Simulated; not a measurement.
# What PBE and HSE06 cost for AlSi47C47

The system is a supercell of composition AlSi47C47 with a charge of −2 per cell. A run at the HSE06 level (95 atoms, 1×1×1 shifted k mesh) took 3.0 min, on 8 threads of an Intel Xeon 6975P-C (Granite Rapids), building on an earlier run. Every run below took under five minutes.

Cell: 95 atoms, edges of 10.718, 10.718 and 10.129 Å, angles of 90°, 90° and 120°, 10.61 Å³ per atom. Single points with forces, computed with an electronic-structure code. Settings: spin-polarised; total moment held. Hardware for each run: 8 threads of an Intel Xeon 6975P-C (Granite Rapids).

| Method | Basis | k mesh | Gap (eV) | Largest force (eV/Å) | Net moment (μB) | Wall time | Notes |
| --- | --- | --- | --- | --- | --- | --- | --- |
| PBE | PAW (an earlier set), 420 eV | 2×2×2 shifted | 0.38 | 0.080 | 1.00 | 41 s | started from an earlier run; also populations, field gradients and analysis of states |
| r²SCAN | PAW (an earlier set), 500 eV | 1×1×1 shifted | 0.92 | 0.151 | 1.00 | 23 s |  |
| HSE06 | PAW (an earlier set), 420 eV | 1×1×1 shifted | – | 0.217 | – | 3.0 min | started from an earlier run; also populations, field gradients and analysis of states |

No ratio to PBE is drawn for r²SCAN or HSE06, since the runs differ in settings. At one k point in this cell, the results of HSE06 may be off.

The HSE06 run was launched with `dft run input.yaml --threads 8 --pin off --max-ram 19783MiB --backend cpu --events-out ev --progress --plain --runs-dir out`.

Each time is the wall time of a single run on a host shared with other jobs, which makes it rough. The times of the program are those of a development build of December 2026. With spin, its times can include a search for a lower state. Gaps lie between the cell's highest filled and lowest empty level on the k mesh. The results hold for the settings shown, and need not be converged.
